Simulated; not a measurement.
# Timings for C5H8FNO: r²SCAN, CCSD(T) and more

C5H8FNO (SMILES CC(F)C(=O)CC=N) has 16 atoms, and is taken here as neutral and with spin multiplicity 1. A run at the CCSD(T)/def2-SVP level (152 basis functions) finished in 2.1 min, on 2 threads of an Arm Neoverse V1.

Neighbour distances include: C–F 1.38 Å, C–O 1.21 Å, C–N 1.27 Å, C–C 1.49 to 1.53 Å. Single points, computed with an electronic-structure code. Hardware for each run: 2 threads of an Arm Neoverse V1.

| Method | Basis | Energy (hartree) | Correlation energy (hartree) | Wall time | Notes |
| --- | --- | --- | --- | --- | --- |
| MP2 | def2-TZVPP (360 functions) | −424.39726 | −1.49693 | 26 s | 8 frozen orbitals |
| CCSD(T) | def2-SVP (152 functions) | −423.70666 | −1.30153 | 2.1 min | 8 frozen orbitals |

No ratio is drawn from the two times, since the runs differ in settings.

Another geometry was used too. Neighbour distances include: C–F 1.38 Å, C–O 1.20 Å, C–N 1.25 Å, C–C 1.49 to 1.53 Å. Single point, run with an electronic-structure code. Settings: def2-SVP (152 functions); no search from other starts. r²SCAN-D4 took 5.1 s on 2 threads of an Arm Neoverse V1. Result: energy −424.59219 hartree, HOMO–LUMO gap 4.31 eV.

The CCSD(T)/def2-SVP run was launched with `dft run input.yaml --threads 2 --pin off --max-ram 5220MiB --events-out events.jsonl --progress --plain --runs-dir runs`.

Times are wall-clock times, each measured once on a shared host, where other jobs can slow it. The program was a development build of December 2026, and later builds may differ in speed. Unless noted, its times include a search for a lower state from other starts. The results hold for the settings shown, and need not be converged.
